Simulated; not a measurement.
# How long does PBE0 take for BSiHOCl?

BSiHOCl (SMILES [Si]=[O+]BCl) has 5 atoms, and is taken here with a charge of +1 and with spin multiplicity 3, which need not be its ground state. A run at the PBE0/def2-TZVPD level (175 basis functions) needed 14 s, on 1 thread of an Intel Xeon 6975P-C (Granite Rapids). Every run below took under a minute.

Neighbour distances: B–Cl 1.70 Å, Si–O 1.57 Å, B–O 1.42 Å, B–H 1.20 Å. Single point, computed with an electronic-structure code. Settings: def2-TZVPD (175 functions); unrestricted. PBE0 took 14 s on 1 thread of an Intel Xeon 6975P-C (Granite Rapids). Result: energy −849.68745 hartree.

Another geometry was used too. Neighbour distances: B–Cl 1.66 Å, Si–O 1.54 Å, B–O 1.40 Å, B–H 1.17 Å. Single point, run with an electronic-structure code. Settings: def2-SVP (69 functions); unrestricted; no search from other starts. r²SCAN-D4 took 1.8 s on 1 thread of an Intel Xeon 6975P-C (Granite Rapids). Result: energy −849.59193 hartree.

The PBE0/def2-TZVPD run was launched with `dft run input.yaml --threads 1 --pin off --max-ram 2610MiB --events-out events.jsonl --progress --plain --runs-dir runs`.

Times are wall-clock times, each measured once on a shared host, where other jobs can slow it. The program was a development build of December 2026, and later builds may differ in speed. Unless noted, its times include a search for a lower state from other starts. Results belong to these settings; their convergence is not shown here.
